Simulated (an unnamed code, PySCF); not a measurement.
# C3H12N2Si: results and run times by method

C3H12N2Si (SMILES CCC[SiH](N)N) has 18 atoms, and is taken here as neutral and with spin multiplicity 1. A run at the CCSD(T)/def2-SVP level (148 basis functions) needed 26 s in the unnamed code, on 4 threads of an Arm Neoverse V1.

Neighbour distances include: Si–N 1.73 Å, Si–C 1.91 Å, C–C 1.52 to 1.53 Å, Si–H 1.47 Å. NMR calculations with field gradients, computed with PySCF 2.14.0 (with in-house routines). Settings: pcSseg-1 (169 functions); density fitting. Each run used 1 thread of an Arm Neoverse N1.

| Method | Mean C shielding (ppm) | Mean H shielding (ppm) | HOMO–LUMO gap (eV) | Notes |
| --- | --- | --- | --- | --- |
| KT3 | 160.3 | 30.74 | 5.93 |  |
| PBE0 | 164.0 | 30.69 | 8.24 | also fields on a grid |

Another geometry was used too. Neighbour distances include: Si–N 1.73 Å, Si–C 1.89 Å, C–C 1.53 to 1.54 Å, Si–H 1.50 Å. Single points, computed with the unnamed code. Hardware for each run: 4 threads of an Arm Neoverse V1.

| Method | Basis | Energy (hartree) | Correlation energy (hartree) | Wall time | Notes |
| --- | --- | --- | --- | --- | --- |
| MP2 | def2-TZVPP (365 functions) | −519.69115 | −1.08901 | 8.7 s | 10 frozen orbitals |
| CCSD(T) | def2-SVP (148 functions) | −519.20948 | −0.97995 | 26 s | 10 frozen orbitals |

No cost ratio is given, since the runs differ in settings.

Another geometry was used too. Neighbour distances include: Si–N 1.73 Å, Si–C 1.90 Å, C–C 1.52 to 1.53 Å, Si–H 1.47 Å. Single point, computed with the unnamed code. Settings: def2-SVP (148 functions); no search from other starts. r²SCAN-D4 took 2.1 s on 4 threads of an Arm Neoverse V1. Result: energy −520.17204 hartree.

The CCSD(T)/def2-SVP run was launched with `dft run input.yaml --threads 4 --pin off --max-ram 7830MiB --events-out events.jsonl --progress --plain --runs-dir runs`.

Each time is the wall time of a single run on a shared host, where other jobs can slow it. The times of the unnamed code are those of a development build of December 2026. Unless noted, its times include a search for a lower state from other starts. The results hold for the settings shown, and need not be converged.
